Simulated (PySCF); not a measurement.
# C5H10S2: results and run times by method

C5H10S2 (SMILES CSC1CCSC1) has 17 atoms, and is taken here as neutral and with spin multiplicity 1. An NMR calculation at the CAM-B3LYP/def2-SVP level (156 basis functions) needed 24 s in PySCF, on 1 thread of an Intel Xeon Platinum 8581C (Emerald Rapids). Every run below took under a minute.

Neighbour distances: C–S 1.81 to 1.84 Å, C–C 1.52 Å, C–H 1.08 to 1.09 Å. NMR calculations, run with PySCF 2.14.0 (with in-house routines). Settings: density fitting. Each run used 1 thread of an Intel Xeon Platinum 8581C (Emerald Rapids).

| Method | Basis | Mean C shielding (ppm) | Mean H shielding (ppm) | HOMO–LUMO gap (eV) | Wall time |
| --- | --- | --- | --- | --- | --- |
| KT2 | pcSseg-1 (183 functions) | 143.6 | 28.86 | 4.65 | 34 s |
| CAM-B3LYP | def2-SVP (156 functions) | 158.9 | 29.55 | 9.53 | 24 s |

No ratio is drawn from the two times, since the runs differ in settings.

Each time is the wall time of a single run on a shared host, where other jobs can slow it. The results hold for the settings shown, and need not be converged.
